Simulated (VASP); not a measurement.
# The cost of calculations on Sb2S

The system is a crystal of composition Sb2S. A run at the r²SCAN level (3 atoms, 8×8×8 k mesh) took 2.3 min in VASP, with 1 MPI rank on an AMD EPYC (Zen 5). Every run below took under five minutes.

Cell: 3 atoms, space group Fm-3m, edges of 5.435 Å, angles of 60°, 37.84 Å³ per atom. Single points, run with VASP 6.6.1. Settings: no spin polarisation.

| Method | Basis | k mesh | Gap (eV) | Pressure (GPa) | Wall time | Hardware | Notes |
| --- | --- | --- | --- | --- | --- | --- | --- |
| RPBE | PAW (S, Sb), 500 eV | 4×4×4 | none | −7.2 | 14 s | 1 MPI rank, Intel Xeon Platinum 8488C (Sapphire Rapids) |  |
| r²SCAN | PAW (S, Sb), 550 eV | 8×8×8 | none | −8.9 | 2.3 min | 1 MPI rank, AMD EPYC (Zen 5) | also fields on a grid |

No cost ratio is given, since the runs differ in hardware and settings. The time of r²SCAN includes a first step with PBE, which took 31 s.

Each step of the r²SCAN run was launched with `mpirun -np 1 vasp_std > vasp.out`.

Times are wall-clock times, each measured once on a host shared with other jobs, which makes it rough. Results belong to these settings; their convergence is not shown here.
